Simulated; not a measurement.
How long does PBE0 take for SnSiH3OCl3?

SnSiH3OCl3 has 9 atoms, and is taken here as neutral and with spin multiplicity 3, which need not be its ground state. A run at the PBE0/def2-SVPD level (184 basis functions) took 17 s, on 2 threads of an Arm Neoverse V2. Every run below took under a minute.

Neighbour distances include: Sn–Cl 2.40 to 2.89 Å, Si–Cl 2.15 Å, Si–O 1.63 Å, Si–H 1.48 Å. Single point, run with an electronic-structure code. Settings: def2-SVPD (184 functions); unrestricted; core potential. PBE0 took 17 s on 2 threads of an Arm Neoverse V2. Result: energy −1960.29932 hartree.

Another geometry was used too. Neighbour distances include: Sn–Cl 2.39 to 2.76 Å, Si–Cl 2.10 Å, Si–O 1.59 Å, Si–H 1.45 Å. Single point, computed with an electronic-structure code. Settings: def2-SVP (127 functions); unrestricted; no search from other starts; core potential. r²SCAN-D4 took 6.0 s on 2 threads of an Arm Neoverse V2. Result: energy −1960.84474 hartree.

The PBE0/def2-SVPD run was launched with:
    dft run input.yaml --threads 2 --pin off --max-ram 6090MiB --events-out events.jsonl --progress --plain --runs-dir runs

Each time is the wall time of a single run on a shared host, where other jobs can slow it. The program was a development build of December 2026, and later builds may differ in speed. Unless noted, its times include a search for a lower state from other starts. The results hold for the settings shown, and need not be converged.
